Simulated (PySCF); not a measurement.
# C6H13B at 2 levels of theory: results, times and hardware

C6H13B (SMILES CCBC1CCC1) has 20 atoms, and is taken here as neutral and with spin multiplicity 1. An NMR calculation at the HSE06/pcSseg-1 level (184 basis functions) needed 33 s in PySCF, on 1 thread of an Intel Xeon Platinum 8488C (Sapphire Rapids). Every run below took under a minute.

Neighbour distances: C–C 1.53 to 1.56 Å, B–C 1.57 to 1.58 Å, C–H 1.09 to 1.10 Å, B–H 1.17 Å. NMR calculations, run with PySCF 2.14.0 (with in-house routines). Settings: pcSseg-1 (184 functions); density fitting. Each run used 1 thread of an Intel Xeon Platinum 8488C (Sapphire Rapids).
- HSE06 (continuum solvent, cyclohexane): 33 s; mean C shielding 162.5 ppm, mean H shielding 29.40 ppm, HOMO–LUMO gap 6.19 eV
- PBE0 (also field gradients and fields on a grid): 31 s; mean C shielding 163.1 ppm, mean H shielding 29.41 ppm, HOMO–LUMO gap 6.97 eV

No ratio is drawn from the two times, since the runs differ in settings.

Each time is the wall time of a single run on a shared host, where other jobs can slow it. The results hold for the settings shown, and need not be converged.
